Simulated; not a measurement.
# How long does MP2 take for Na3Cl3?

Na3Cl3 has 6 atoms, and is taken here with a charge of +1 and with spin multiplicity 2. A run at the MP2/def2-TZVP level (207 basis functions) finished in 21 s, on 4 threads of an Intel Xeon at 2.5 GHz, building on an earlier run. Every run below took under a minute.

Neighbour distances: Na–Cl 2.43 to 2.71 Å. Single points, run with an electronic-structure code. Settings: def2-TZVP (207 functions); unrestricted; no search from other starts; started from an earlier run. Each one ran with 4 threads of an Intel Xeon at 2.5 GHz.

| Method | Energy (hartree) | Correlation energy (hartree) | Wall time | Notes |
| --- | --- | --- | --- | --- |
| LDA | −1860.54358 | – | 7.0 s |  |
| revPBE-D4 | −1867.18475 | – | 11 s |  |
| r²SCAN-D4 | −1867.38184 | – | 18 s |  |
| PBE0-D4 | −1866.79646 | – | 19 s |  |
| MP2 | −1865.22273 | −1.06354 | 21 s | 18 frozen orbitals |

No ratio to LDA is drawn for r²SCAN-D4, PBE0-D4 or MP2, because of a start from an earlier run.

The MP2 run was launched with `dft run in.yaml --threads 4 --pin off --events-out ev --progress --plain --max-ram 4787MiB`.

Each time is the wall time of a single run on a shared host, where other jobs can slow it. The program was a development build of December 2026, and later builds may differ in speed. The results hold for the settings shown, and need not be converged.
